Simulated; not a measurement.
What PBE and HSE06 cost for RbVN2

The system is a crystal of composition RbVN2. A run at the HSE06 level (8 atoms, 4×4×4 k mesh) finished in 3.5 min, on 4 threads of an Arm Neoverse N1.

Cell: 8 atoms, space group I-42d, edges of 5.783 Å, angles of 120.1°, 120.1° and 89.8°, 17.06 Å³ per atom. Single points with forces, stress and bands on a path, run with an electronic-structure code. Settings: no spin polarisation. Each one ran with 4 threads of an Arm Neoverse N1.

Method  Basis        k mesh  Gap (eV)  Pressure (GPa)  Largest force (eV/Å)  Wall time  Notes
PBE     PAW, 420 eV  6×6×6   0.74      2.7             0.071                 19 s
r²SCAN  PAW, 500 eV  6×6×6   0.93      0.0             0.002                 22 s       also fields on a grid
HSE06   PAW, 420 eV  4×4×4   1.54      −1.7            0.102                 3.5 min
PBE0    PAW, 420 eV  4×4×4   2.19      −1.8            0.102                 3.7 min

No ratio to PBE is drawn for r²SCAN, HSE06 or PBE0, since the runs differ in settings.

Starting cell: 8 atoms, space group I-42d, edges of 5.844 Å, angles of 120.2°, 120.2° and 89.7°, 17.60 Å³ per atom. Relaxation of cell and atoms, run with an electronic-structure code. Settings: plane waves to 500 eV with PAW; a 6×6×6 k mesh; no spin polarisation. r²SCAN took 77 s on 4 threads of an Arm Neoverse N1. Result: relaxed volume 17.06 Å³/atom, gap 0.93 eV.

The HSE06 run was launched with:
    dft run input.yaml --threads 4 --pin off --max-ram 5529MiB --backend cpu --events-out ev --progress --plain --runs-dir out

Times are wall-clock times, each measured once on a host shared with other jobs, which makes it rough. The times of the program are those of a development build of December 2026. Gaps are read on the k mesh, which can miss the band edges. The results hold for the settings shown, and need not be converged.
